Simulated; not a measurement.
# The cost of calculations on SiH2TeO2

SiH2TeO2 has 6 atoms, and is taken here as neutral and with spin multiplicity 1. A run at the r²SCAN-D4/def2-SVP level (82 basis functions) needed 1.3 s, on 2 threads of an Arm Neoverse V2. Every run below took under ten seconds.

Neighbour distances: Si–Te 2.70 Å, Te–O 2.00 Å, Si–O 1.67 Å, Si–H 1.45 Å. Single points, run with an electronic-structure code. Each one ran with 2 threads of an Arm Neoverse V2.

| Method | Basis | Energy (hartree) | Wall time | Notes |
| --- | --- | --- | --- | --- |
| r²SCAN-D4 | def2-SVP (82 functions) | −708.96257 | 1.3 s | no search from other starts; core potential |
| HF | STO-3G (48 functions) | −6981.56356 | 0.30 s |  |

No ratio is drawn from the two times, since the runs differ in settings.

The r²SCAN-D4/def2-SVP run was launched with `dft run input.yaml --threads 2 --pin off --max-ram 4350MiB --events-out events.jsonl --progress --plain --runs-dir runs`.

Each time is the wall time of a single run on a shared host, where other jobs can slow it. The times of the program are those of a development build of December 2026. Unless noted, its times include a search for a lower state from other starts. The results hold for the settings shown, and need not be converged.
